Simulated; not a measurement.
Timings for C4H4O3: HF and r²SCAN

C4H4O3 (SMILES Oc1ccoc1O) has 11 atoms, and is taken here as neutral and with spin multiplicity 1. A run at the r²SCAN-D4/def2-SVP level (118 basis functions) finished in 2.0 s, on 2 threads of an Intel Xeon at 2.7 GHz. Every run below took under ten seconds.

Neighbour distances: C–O 1.35 to 1.36 Å, C–C 1.36 to 1.42 Å, O–H 0.96 Å, C–H 1.07 Å. Single points, run with an electronic-structure code. Each one ran with 2 threads of an Intel Xeon at 2.7 GHz.

Method     Basis                     Energy (hartree)  Wall time  Notes
r²SCAN-D4  def2-SVP (118 functions)  −379.97706        2.0 s      no search from other starts
HF         STO-3G (39 functions)     −373.42077        0.31 s

No ratio is drawn from the two times, since the runs differ in settings.

The r²SCAN-D4/def2-SVP run was launched with:
    dft run input.yaml --threads 2 --pin off --max-ram 4350MiB --events-out events.jsonl --progress --plain --runs-dir runs

Times are wall-clock times, each measured once on a shared host, where other jobs can slow it. The times of the program are those of a development build of December 2026. Unless noted, its times include a search for a lower state from other starts. The results hold for the settings shown, and need not be converged.
